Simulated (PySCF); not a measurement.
# C4H12LuO4: results and run times by method

C4H12LuO4 has 21 atoms, and is taken here with a charge of −1 and with spin multiplicity 1. A run at the M06-L level (205 basis functions) took 81 s in PySCF, on 4 threads of an Intel Xeon at 2.5 GHz (Skylake/Cascade Lake), building on an earlier run. Every run below took under five minutes.

Neighbour distances: Lu–O 2.07 Å, C–O 1.35 Å, C–H 1.12 Å. Single points with forces, run with PySCF 2.14.0. Settings: Lu lcecp-1-SVP with ECP60, O def2-SVP, C def2-SVP, H def2-SVP (205 functions); density fitting; 14 f electrons in the core, outside the multiplicity; started from an earlier run. Each run used 4 threads of an Intel Xeon at 2.5 GHz (Skylake/Cascade Lake).

| Method | Energy (hartree) | HOMO–LUMO gap (eV) | Wall time |
| --- | --- | --- | --- |
| M06-L | −500.39004 | 5.79 | 81 s |
| HF | −497.36007 | 12.77 | 19 s |

No ratio is drawn from the two times, because of a start from an earlier run.

The M06-L run was launched with `OMP_NUM_THREADS=4 python run.py`.

Times are wall-clock times, each measured once on a shared host, where other jobs can slow it. The results hold for the settings shown, and need not be converged.
